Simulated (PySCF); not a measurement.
# The cost of calculations on BOBr2

BOBr2 (SMILES [O]B(Br)Br) has 4 atoms, and is taken here as neutral and with spin multiplicity 2. A run at the HSE06/def2-SVPD level (125 basis functions) took 13 s in PySCF, on 1 thread of an Arm Neoverse V2. Every run below took under a minute.

Neighbour distances: B–Br 1.91 Å, B–O 1.31 Å. Single points, computed with PySCF 2.14.0 (with in-house routines). Settings: unrestricted; density fitting. Each one ran with 1 thread of an Arm Neoverse V2.
- HSE06 (def2-SVPD, 125 functions): 13 s; energy −5247.01550 hartree, dipole 1.10 D
- LC-ωPBE (def2-SVP, 92 functions): 8.4 s; energy −5246.95300 hartree, dipole 0.56 D
- M06-2X (def2-TZVP, 158 functions): 23 s; energy −5248.51196 hartree, dipole 0.79 D

No ratio to HSE06/def2-SVPD is drawn for LC-ωPBE/def2-SVP or M06-2X/def2-TZVP, since the runs differ in settings.

Times are wall-clock times, each measured once on a host shared with other jobs, which makes it rough. The results hold for the settings shown, and need not be converged.
